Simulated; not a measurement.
# How long does r²SCAN take for C2HFInO?

C2HFInO (SMILES F[C]1=C[O][In]1) has 6 atoms, and is taken here as neutral and with spin multiplicity 2. A run at the r²SCAN-D4/def2-SVP level (87 basis functions) needed 5.4 s, on 2 threads of an Arm Neoverse N1. Every run below took under ten seconds.

Neighbour distances include: In–O 2.42 Å, In–C 2.49 Å, C–F 1.36 Å, C–O 1.26 Å. Single points, run with an electronic-structure code. Settings: unrestricted. Each run used 2 threads of an Arm Neoverse N1.

| Method | Basis | Energy (hartree) | Wall time | Notes |
| --- | --- | --- | --- | --- |
| r²SCAN-D4 | def2-SVP (87 functions) | −441.70982 | 5.4 s | no search from other starts; core potential |
| HF | STO-3G (48 functions) | −5930.06530 | 8.4 s |  |

No ratio is drawn from the two times, since the runs differ in settings. ⟨S²⟩ of the unrestricted determinant reaches 0.98, against 0.75 for a pure spin state.

The r²SCAN-D4/def2-SVP run was launched with `dft run input.yaml --threads 2 --pin off --max-ram 4350MiB --events-out events.jsonl --progress --plain --runs-dir runs`.

Times are wall-clock times, each measured once on a shared host, where other jobs can slow it. The program was a development build of December 2026, and later builds may differ in speed. Unless noted, its times include a search for a lower state from other starts. Results belong to these settings; their convergence is not shown here.
